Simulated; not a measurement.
# How long does r²SCAN take for K2LiSbF6?

The system is a crystal of composition K2LiSbF6. A run at the r²SCAN level (10 atoms, 6×6×6 k mesh) took 53 s, on 2 threads of an Arm Neoverse N1.

Cell: 10 atoms, space group Fm-3m, edges of 6.080 Å, angles of 60°, 15.90 Å³ per atom. Single points with forces, stress, Bader charges and fields on a grid, run with an electronic-structure code. Settings: plane waves to 500 eV with PAW; a 6×6×6 k mesh; no spin polarisation. Hardware for each run: 2 threads of an Arm Neoverse N1.
- PBEsol: 46 s; gap 4.04 eV, pressure −2.1 GPa, largest force 0.077 eV/Å
- r²SCAN: 53 s; gap 4.51 eV, pressure −2.4 GPa, largest force 0.026 eV/Å

No cost ratio is given, since the runs differ in settings. The gap is 0.47 eV wider with r²SCAN than with PBEsol.

The r²SCAN run was launched with `dft run input.yaml --threads 2 --pin off --max-ram 4096MiB --backend cpu --events-out ev --progress --plain --runs-dir out`.

Each time is the wall time of a single run on a host shared with other jobs, which makes it rough. The times of the program are those of a development build of December 2026. Gaps are read on the k mesh, which can miss the band edges. The results hold for the settings shown, and need not be converged.
